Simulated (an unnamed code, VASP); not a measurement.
# Hf3N4 at 5 levels of theory: results, times and hardware

The system is a crystal of composition Hf3N4. A run at the HSE06 level (14 atoms, 4×4×4 k mesh) needed 1.7 min in the unnamed code, on one NVIDIA H100 GPU and 2 threads of an AMD EPYC 7R13 (Zen 3).

Cell: 14 atoms, space group I-43d, edges of 5.809 Å, angles of 109.5°, 10.78 Å³ per atom. Single points with forces, stress and bands on a path, run with the unnamed code. Settings: no spin polarisation. Each one ran with one NVIDIA H100 GPU and 2 threads of an AMD EPYC 7R13 (Zen 3).

| Method | Basis | k mesh | Gap (eV) | Pressure (GPa) | Largest force (eV/Å) | Wall time | Notes |
| --- | --- | --- | --- | --- | --- | --- | --- |
| PBE | PAW, 420 eV | 6×6×6 | 1.01 | 4.4 | 0.176 | 6.1 s |  |
| r²SCAN | PAW, 500 eV | 6×6×6 | 1.36 | 0.0 | 0.001 | 5.6 s | also fields on a grid |
| HSE06 | PAW, 420 eV | 4×4×4 | 1.95 | −0.8 | 0.045 | 1.7 min |  |
| PBE0 | PAW, 420 eV | 4×4×4 | 2.64 | −0.6 | 0.045 | 1.8 min | also fields on a grid |

No ratio to PBE is drawn for r²SCAN, HSE06 or PBE0, since the runs differ in settings.

Starting cell: 14 atoms, space group I-43d, edges of 5.831 Å, angles of 109.5°, 10.90 Å³ per atom. Relaxations of cell and atoms, computed with VASP 6.6.1. Settings: a 6×6×6 k mesh; no spin polarisation.

| Method | Basis | Relaxed volume (Å³/atom) | Gap (eV) | Hardware |
| --- | --- | --- | --- | --- |
| PBEsol | PAW (Hf_pv, N), 600 eV | 10.40 | 1.02 | 1 MPI rank, Intel Xeon Platinum 8488C (Sapphire Rapids) |
| r²SCAN | PAW (Hf_pv, N), 660 eV | 10.67 | 1.36 | 4 MPI ranks, Intel Xeon Platinum 8488C (Sapphire Rapids) |

Each step of the r²SCAN (VASP) run was launched with `mpirun -np 4 vasp_std > vasp.out`.

Each time is the wall time of a single run on a host shared with other jobs, which makes it rough. Other jobs may have used the GPU too. The unnamed code was a development build of December 2026, and later builds may differ in speed. Gaps are read on the k mesh, which can miss the band edges. The results hold for the settings shown, and need not be converged.
